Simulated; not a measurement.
K2S3 at 2 levels of theory: results, times and hardware

The system is a crystal of composition K2S3. A relaxation of cell and atoms at the r²SCAN level (10 atoms, 6×6×4 k mesh) took 2.2 min, on 4 threads of an Arm Neoverse V1. Every run below took under five minutes.

Starting cell: 10 atoms, space group Cmc2_1, edges of 6.300, 6.300 and 7.554 Å, angles of 90°, 90° and 108.6°, 28.41 Å³ per atom. Relaxations of cell and atoms, run with an electronic-structure code. Settings: a 6×6×4 k mesh; no spin polarisation.

Method      Basis        Relaxed volume (Å³/atom)  Gap (eV)  Wall time  Hardware
PBE-D3(BJ)  PAW, 420 eV  26.13                     1.26      3.4 min    1 thread, Arm Neoverse V2
r²SCAN      PAW, 500 eV  27.27                     1.60      2.2 min    4 threads, Arm Neoverse V1

No cost ratio is given, since the runs differ in hardware and settings.

The r²SCAN run was launched with:
    dft run input.yaml --threads 4 --pin off --max-ram 8192MiB --backend cpu --events-out ev --progress --plain --runs-dir out

Each time is the wall time of a single run on a host shared with other jobs, which makes it rough. The times of the program are those of a development build of December 2026. Gaps are read on the k mesh, which can miss the band edges. The results hold for the settings shown, and need not be converged.
